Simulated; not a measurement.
# How long does r²SCAN take for CH3CaMgS?

CH3CaMgS has 7 atoms, and is taken here with a charge of −1 and with spin multiplicity 1. A run at the r²SCAN-D4/def2-SVPD level (119 basis functions) needed 3.3 s, on 2 threads of an Arm Neoverse V2.

Neighbour distances include: Ca–S 2.51 Å, Ca–Mg 3.03 Å, Mg–S 2.38 Å, Ca–C 2.92 Å. Single points, computed with an electronic-structure code. Each run used 2 threads of an Arm Neoverse V2.
- r²SCAN-D4 (def2-SVPD, 119 functions; no search from other starts): 3.3 s; energy −1315.38765 hartree
- HF (STO-3G, 39 functions): 0.16 s; energy −1299.11861 hartree

No cost ratio is given, since the runs differ in settings.

The r²SCAN-D4/def2-SVPD run was launched with `dft run input.yaml --threads 2 --pin off --max-ram 4350MiB --events-out events.jsonl --progress --plain --runs-dir runs`.

Each time is the wall time of a single run on a shared host, where other jobs can slow it. The times of the program are those of a development build of December 2026. Unless noted, its times include a search for a lower state from other starts. Results belong to these settings; their convergence is not shown here.
